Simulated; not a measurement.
# Timings for C2H3SbSi: MP2 and CCSD(T)

C2H3SbSi (SMILES C1[CH]2[Sb]=[Si]12) has 7 atoms, and is taken here as neutral and with spin multiplicity 1. A run at the CCSD(T)/def2-SVP level (87 basis functions) needed 12 s, on 1 thread of an Intel Xeon Platinum 8259CL (Cascade Lake). Every run below took under a minute.

Neighbour distances include: Si–Sb 2.50 Å, C–Sb 2.14 Å, Si–C 2.14 to 2.29 Å, C–C 1.41 Å. Single points, computed with an electronic-structure code. Settings: core potential. Each run used 1 thread of an Intel Xeon Platinum 8259CL (Cascade Lake).
- MP2 (def2-TZVPP, 196 functions; 11 frozen orbitals): 14 s; energy −606.41650 hartree, correlation energy −0.79063 hartree
- CCSD(T) (def2-SVP, 87 functions; 11 frozen orbitals): 12 s; energy −605.96665 hartree, correlation energy −0.53796 hartree

No ratio is drawn from the two times, since the runs differ in settings.

The CCSD(T)/def2-SVP run was launched with `dft run input.yaml --threads 1 --pin off --max-ram 2610MiB --events-out events.jsonl --progress --plain --runs-dir runs`.

Times are wall-clock times, each measured once on a host shared with other jobs, which makes it rough. The program was a development build of December 2026, and later builds may differ in speed. Unless noted, its times include a search for a lower state from other starts. The results hold for the settings shown, and need not be converged.
